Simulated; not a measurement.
# C6H11F6N2P at 2 levels of theory: results, times and hardware

C6H11F6N2P has 26 atoms, and is taken here with a charge of +1 and with spin multiplicity 2. A run at the PBE0-D4/def2-SVP level (269 basis functions) finished in 20 s, on 4 threads of an Intel Xeon 6975P-C (Granite Rapids). Every run below took under a minute.

Neighbour distances: P–F 1.61 to 1.67 Å, C–N 1.34 to 1.47 Å, C–C 1.37 to 1.52 Å, C–H 1.09 to 1.10 Å. No bond of normal length joins C6H11N2 and PF6, which come within 2.19 Å. Single points, run with an electronic-structure code. Settings: def2-SVP (269 functions); unrestricted; no search from other starts. Each run used 4 threads of an Intel Xeon 6975P-C (Granite Rapids).

| Method | Energy (hartree) | Wall time | Notes |
| --- | --- | --- | --- |
| PBE-D4 | −1283.05611 | 20 s | started from an earlier run |
| PBE0-D4 | −1283.09410 | 20 s |  |

No cost ratio is given, since the runs differ in settings.

The PBE0-D4 run was launched with `dft run in.yaml --threads 4 --pin off --events-out ev --progress --plain --max-ram 6963MiB`.

Each time is the wall time of a single run on a host shared with other jobs, which makes it rough. The program was a development build of December 2026, and later builds may differ in speed. The results hold for the settings shown, and need not be converged.
